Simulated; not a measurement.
# Hg4OF2: results and run times by method

The system is a crystal of composition Hg4OF2. A run at the r²SCAN level (7 atoms, 8×8×6 k mesh) needed 1.8 min, on 1 thread of an Arm Neoverse V1.

Cell: 7 atoms, space group P-42m, edges of 4.673, 4.673 and 6.338 Å, angles of 90°, 19.78 Å³ per atom. Single points with forces and stress, computed with an electronic-structure code. Settings: no spin polarisation. Hardware for each run: 1 thread of an Arm Neoverse V1.

| Method | Basis | k mesh | Gap (eV) | Pressure (GPa) | Largest force (eV/Å) | Wall time |
| --- | --- | --- | --- | --- | --- | --- |
| PBE | PAW, 420 eV | 6×6×4 | none | 0.0 | 0.026 | 21 s |
| r²SCAN | PAW, 500 eV | 8×8×6 | none | −3.3 | 0.116 | 1.8 min |

No ratio is drawn from the two times, since the runs differ in settings.

The r²SCAN run was launched with `dft run input.yaml --threads 1 --pin off --max-ram 2560MiB --backend cpu --events-out ev --progress --plain --runs-dir out`.

Times are wall-clock times, each measured once on a host shared with other jobs, which makes it rough. The program was a development build of December 2026, and later builds may differ in speed. The results hold for the settings shown, and need not be converged.
